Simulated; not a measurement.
# How long does r²SCAN take for ZrTi3O8?

The system is a crystal of composition ZrTi3O8. A relaxation of cell and atoms at the r²SCAN level (12 atoms, 6×4×6 k mesh) finished in 2.9 min, on 2 threads of an Intel Xeon Platinum 8488C (Sapphire Rapids). Every run below took under five minutes.

Starting cell: 12 atoms, space group C222, edges of 5.426, 5.426 and 5.628 Å, angles of 90°, 118.8° and 90°, 12.10 Å³ per atom. Relaxation of cell and atoms, run with an electronic-structure code. Further output: fields on a grid. Settings: plane waves to 500 eV with PAW; a 6×4×6 k mesh; no spin polarisation. r²SCAN took 2.9 min on 2 threads of an Intel Xeon Platinum 8488C (Sapphire Rapids). Result: relaxed volume 12.13 Å³/atom, gap 2.66 eV.

Starting cell: 12 atoms, space group C222, edges of 5.455, 5.455 and 5.679 Å, angles of 90°, 118.7° and 90°, 12.35 Å³ per atom. Relaxation of cell and atoms, run with an electronic-structure code. Settings: plane waves to 420 eV with PAW; a 6×6×6 k mesh; no spin polarisation. PBE took 3.2 min on 2 threads of an Arm Neoverse V2. Result: relaxed volume 12.39 Å³/atom, gap 2.26 eV.

The r²SCAN run was launched with `dft run input.yaml --threads 2 --pin off --max-ram 5120MiB --backend cpu --events-out ev --progress --plain --runs-dir out`.

Times are wall-clock times, each measured once on a host shared with other jobs, which makes it rough. The times of the program are those of a development build of December 2026. Gaps are read on the k mesh, which can miss the band edges. The results hold for the settings shown, and need not be converged.
